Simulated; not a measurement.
# How long does HSE06 take for RhSi3P3?

The system is a periodic cell of composition RhSi3P3. A run at the HSE06 level (7 atoms, 4×4×4 k mesh) took 2.5 min, on 4 threads of an Arm Neoverse V1.

Cell: 7 atoms, space group P1, edges of 4.895, 4.915 and 5.513 Å, angles of 108.9°, 108.3° and 95°, 16.65 Å³ per atom. Single points with forces, stress and bands on a path, computed with an electronic-structure code. Settings: no spin polarisation. Each one ran with 4 threads of an Arm Neoverse V1.

| Method | Basis | k mesh | Gap (eV) | Pressure (GPa) | Largest force (eV/Å) | Wall time | Notes |
| --- | --- | --- | --- | --- | --- | --- | --- |
| PBE | PAW, 420 eV | 6×6×6 | 0.72 | 1.6 | 0.161 | 15 s |  |
| r²SCAN | PAW, 500 eV | 6×6×6 | 0.93 | 0.0 | 0.004 | 28 s |  |
| HSE06 | PAW, 420 eV | 4×4×4 | 1.31 | −1.6 | 0.092 | 2.5 min | also fields on a grid |
| PBE0 | PAW, 420 eV | 4×4×4 | 1.94 | −1.8 | 0.085 | 2.8 min |  |

No ratio to PBE is drawn for r²SCAN, HSE06 or PBE0, since the runs differ in settings.

Starting cell: 7 atoms, space group P1, edges of 4.918, 4.936 and 5.527 Å, angles of 108.8°, 108.1° and 95°, 16.86 Å³ per atom. Relaxation of cell and atoms, run with an electronic-structure code. Settings: plane waves to 500 eV with PAW; a 6×6×6 k mesh; no spin polarisation. r²SCAN took 1.8 min on 4 threads of an Arm Neoverse V1. Result: relaxed volume 16.65 Å³/atom, gap 0.93 eV.

The HSE06 run was launched with `dft run input.yaml --threads 4 --pin off --max-ram 5529MiB --backend cpu --events-out ev --progress --plain --runs-dir out`.

Each time is the wall time of a single run on a shared host, where other jobs can slow it. The times of the program are those of a development build of December 2026. Gaps are read on the k mesh, which can miss the band edges. The results hold for the settings shown, and need not be converged.
